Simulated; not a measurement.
# What r²SCAN and CCSD(T) cost for C3H9BO2

C3H9BO2 (SMILES CCOB(C)O) has 15 atoms, and is taken here as neutral and with spin multiplicity 1. A run at the CCSD(T)/def2-SVP level (129 basis functions) took 31 s, on 2 threads of an Arm Neoverse V2.

Neighbour distances include: C–O 1.41 Å, B–O 1.37 Å, C–C 1.52 Å, B–C 1.58 Å. Single points, computed with an electronic-structure code. Each run used 2 threads of an Arm Neoverse V2.

| Method | Basis | Energy (hartree) | Correlation energy (hartree) | Wall time | Notes |
| --- | --- | --- | --- | --- | --- |
| MP2 | def2-TZVPP (312 functions) | −294.59093 | −1.10073 | 10 s | 6 frozen orbitals |
| CCSD(T) | def2-SVP (129 functions) | −294.11906 | −0.96813 | 31 s | 6 frozen orbitals |

No ratio is drawn from the two times, since the runs differ in settings.

Another geometry was used too. Neighbour distances include: C–O 1.41 Å, B–O 1.36 Å, C–C 1.53 Å, B–C 1.59 Å. Single point, run with an electronic-structure code. Settings: def2-SVP (129 functions); no search from other starts. r²SCAN-D4 took 2.6 s on 2 threads of an Arm Neoverse V2. Result: energy −294.75619 hartree.

The CCSD(T)/def2-SVP run was launched with `dft run input.yaml --threads 2 --pin off --max-ram 4350MiB --events-out events.jsonl --progress --plain --runs-dir runs`.

Times are wall-clock times, each measured once on a shared host, where other jobs can slow it. The program was a development build of December 2026, and later builds may differ in speed. Unless noted, its times include a search for a lower state from other starts. The results hold for the settings shown, and need not be converged.
